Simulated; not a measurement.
# Timings for AlOCl: PBE, CCSDT(Q) and more

AlOCl has 3 atoms, and is taken here as neutral and with spin multiplicity 3, which need not be its ground state. A run at the CCSDT(Q)/cc-pVTZ level (98 basis functions) took 1.9 min, on one NVIDIA H100 GPU and 2 threads of an AMD EPYC 7R13 (Zen 3).

Neighbour distances: O–Cl 1.64 Å, Al–O 1.70 Å. Single points, run with an electronic-structure code. Settings: unrestricted.

| Method | Basis | Energy (hartree) | Correlation energy (hartree) | Dipole (D) | Wall time | Hardware | Notes |
| --- | --- | --- | --- | --- | --- | --- | --- |
| PBE | cc-pVTZ (98 functions) | −777.35720 | – | – | 12 s | 1 × NVIDIA H100 + 2 threads, AMD EPYC 7R13 (Zen 3) |  |
| r²SCAN | cc-pVTZ (98 functions) | −777.66452 | – | 1.31 | 11 s | 1 × NVIDIA H100 + 2 threads, AMD EPYC 7R13 (Zen 3) | also forces |
| HF | cc-pVTZ (98 functions) | −776.21410 | – | – | 7.0 s | 1 thread, AMD EPYC 7R13 (Zen 3) |  |
| B3LYP | cc-pVTZ (98 functions) | −777.78633 | – | – | 11 s | 1 × NVIDIA H100 + 2 threads, AMD EPYC 7R13 (Zen 3) |  |
| r²SCANh | cc-pVTZ (98 functions) | −777.65540 | – | – | 9.0 s | 1 × NVIDIA H100 + 2 threads, AMD EPYC 7R13 (Zen 3) |  |
| ωB97M-V | cc-pVTZ (98 functions) | −777.68911 | – | 1.30 | 12 s | 1 × NVIDIA H100 + 2 threads, AMD EPYC 7R13 (Zen 3) | also forces |
| B2PLYP | cc-pVTZ (98 functions) | −777.46234 | – | – | 6.5 s | 1 × NVIDIA H100 + 2 threads, AMD EPYC 7R13 (Zen 3) | 11 frozen orbitals |
| RPA@PBE | cc-pVTZ (98 functions) | −776.92130 | −0.74425 | – | 9.0 s | 1 × NVIDIA H100 + 2 threads, AMD EPYC 7R13 (Zen 3) | 11 frozen orbitals |
| CCSD(T) | cc-pVTZ (98 functions) | −776.70227 | −0.48815 | – | 15 s | 1 × NVIDIA H100 + 2 threads, AMD EPYC 7R13 (Zen 3) | 11 frozen orbitals; also forces |
| CCSD(T) | def2-QZVPP (197 functions) | −776.76378 | −0.52982 | – | 3.1 min | 4 threads, Arm Neoverse V2 | 11 frozen orbitals |
| CCSDT(Q) | cc-pVTZ (98 functions) | −776.70401 | −0.48989 | – | 1.9 min | 1 × NVIDIA H100 + 2 threads, AMD EPYC 7R13 (Zen 3) | 11 frozen orbitals |

No ratio to PBE/cc-pVTZ is drawn for the higher levels, because of different hardware or settings or searches for a lower state. CCSDT(Q)/cc-pVTZ lies 1.74 millihartree below CCSD(T)/cc-pVTZ.

The CCSDT(Q)/cc-pVTZ run was launched with `dft run in.yaml --threads 2 --pin off --events-out ev --progress --plain --max-ram 24576MiB --backend cuda --devices 0, --max-vram 18GiB`.

Times are wall-clock times, each measured once on a host shared with other jobs, which makes it rough. Other jobs may have used the GPU too. The times of the program are those of a development build of December 2026. Unless noted, its times include a search for a lower state from other starts. The results hold for the settings shown, and need not be converged.
